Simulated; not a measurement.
# How long does HSE06 take for CaGa15O24?

The system is a supercell of composition CaGa15O24. A run at the HSE06 level (40 atoms, 1×1×1 shifted k mesh) needed 2.1 min, on 8 threads of an Intel Xeon 6975P-C (Granite Rapids), building on an earlier run.

Cell: 40 atoms, edges of 5.399, 10.798 and 10.798 Å, angles of 55.9°, 10.06 Å³ per atom. Single points with forces, run with an electronic-structure code. Settings: a 1×1×1 shifted k mesh; spin-polarised; total moment held. Hardware for each run: 8 threads of an Intel Xeon 6975P-C (Granite Rapids).

| Method | Basis | Gap (eV) | Largest force (eV/Å) | Net moment (μB) | Wall time | Notes |
| --- | --- | --- | --- | --- | --- | --- |
| LDA | PAW (an earlier set), 420 eV | 0.06 | 0.241 | 1.00 | 5.0 s |  |
| PBE | PAW (an earlier set), 550 eV | 0.07 | 0.038 | 1.00 | 7.0 s |  |
| r²SCAN | PAW (an earlier set), 500 eV | 0.10 | 0.337 | 1.00 | 9.7 s |  |
| HSE06 | PAW (an earlier set), 420 eV | 0.65 | 0.945 | 1.00 | 2.1 min | started from an earlier run; also populations, field gradients and analysis of states |

No ratio to PBE is drawn for r²SCAN or HSE06, since the runs differ in settings. From LDA to HSE06 the gap goes from 0.06 to 0.65 eV. At one k point in this cell, the results of HSE06 may be off.

The HSE06 run was launched with `dft run input.yaml --threads 8 --pin off --max-ram 19783MiB --backend cpu --events-out ev --progress --plain --runs-dir out`.

Times are wall-clock times, each measured once on a host shared with other jobs, which makes it rough. The times of the program are those of a development build of December 2026. With spin, its times can include a search for a lower state. Gaps lie between the cell's highest filled and lowest empty level on the k mesh. The 1×1×1 mesh is coarse, and a denser one would cost more. Results belong to these settings; their convergence is not shown here.
